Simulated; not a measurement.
# What PBE and PBE-QIDH cost for InSi20H32

InSi20H32 has 53 atoms, and is taken here with a charge of −1 and with spin multiplicity 1. A run at the PBE-QIDH/def2-SVP level (546 basis functions) took 13 s, on one NVIDIA H100 GPU and 2 threads of an AMD EPYC 7R13 (Zen 3), building on an earlier run. Every run below took under a minute.

Neighbour distances: In–Si 2.57 to 2.65 Å, Si–Si 2.35 to 2.37 Å, Si–H 1.50 to 1.52 Å. Single points, computed with an electronic-structure code. Settings: def2-SVP (546 functions); no search from other starts; density fitting; core potential. Each run used one NVIDIA H100 GPU and 2 threads of an AMD EPYC 7R13 (Zen 3).

| Method | Energy (hartree) | HOMO–LUMO gap (eV) | Wall time | Notes |
| --- | --- | --- | --- | --- |
| PBE-D4 | −5994.77693 | 2.37 | 9.5 s | started from an earlier run |
| PBE0-D4 | −5995.38316 | 3.82 | 15 s |  |
| PBE-QIDH | −5993.09212 | – | 13 s | 104 frozen orbitals; started from an earlier run |

No ratio to PBE-D4 is drawn for PBE0-D4 or PBE-QIDH, because of different settings or a start from an earlier run.

The PBE-QIDH run was launched with `dft run in.yaml --threads 2 --pin off --events-out ev --progress --plain --max-ram 32768MiB --backend cuda --devices 0, --max-vram 18GiB`.

Each time is the wall time of a single run on a shared host, where other jobs can slow it. Other jobs may have used the GPU too. The program was a development build of December 2026, and later builds may differ in speed. The results hold for the settings shown, and need not be converged.
